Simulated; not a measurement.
# C2HClF: results and run times by method

C2HClF (SMILES F[C+]=CCl) has 5 atoms, and is taken here with a charge of +1 and with spin multiplicity 1. A run at the CCSD(T)/def2-TZVPP level (149 basis functions) took 19 s, on 2 threads of an Intel Xeon Platinum 8259CL (Cascade Lake). Every run below took under a minute.

Neighbour distances: C–Cl 1.70 Å, C–F 1.21 Å, C–C 1.28 Å, C–H 1.09 Å. Single points, run with an electronic-structure code. Settings: def2-TZVPP (149 functions). Each one ran with 2 threads of an Intel Xeon Platinum 8259CL (Cascade Lake).

| Method | Energy (hartree) | Correlation energy (hartree) | HOMO–LUMO gap (eV) | Wall time | Notes |
| --- | --- | --- | --- | --- | --- |
| PBE-D4 | −636.11304 | – | – | 1.4 s |  |
| r²SCAN-D4 | −636.36341 | – | – | 2.6 s |  |
| B3LYP-D4 | −636.49795 | – | – | 2.1 s |  |
| PBE0-D4 | −636.14195 | – | 4.07 | 2.0 s |  |
| ωB97M-V | −636.40687 | – | – | 4.7 s |  |
| CCSD(T) | −635.66857 | −0.77014 | – | 19 s | 8 frozen orbitals |

With matching settings and hardware, r²SCAN-D4 took about 1.8 times as long as PBE-D4, ωB97M-V about 3.2 times and CCSD(T) about 13 times.

The CCSD(T) run was launched with `dft run in.yaml --threads 2 --pin off --events-out ev --progress --plain --max-ram 4352MiB`.

Each time is the wall time of a single run on a host shared with other jobs, which makes it rough. The times of the program are those of a development build of December 2026. Unless noted, its times include a search for a lower state from other starts. The results hold for the settings shown, and need not be converged.
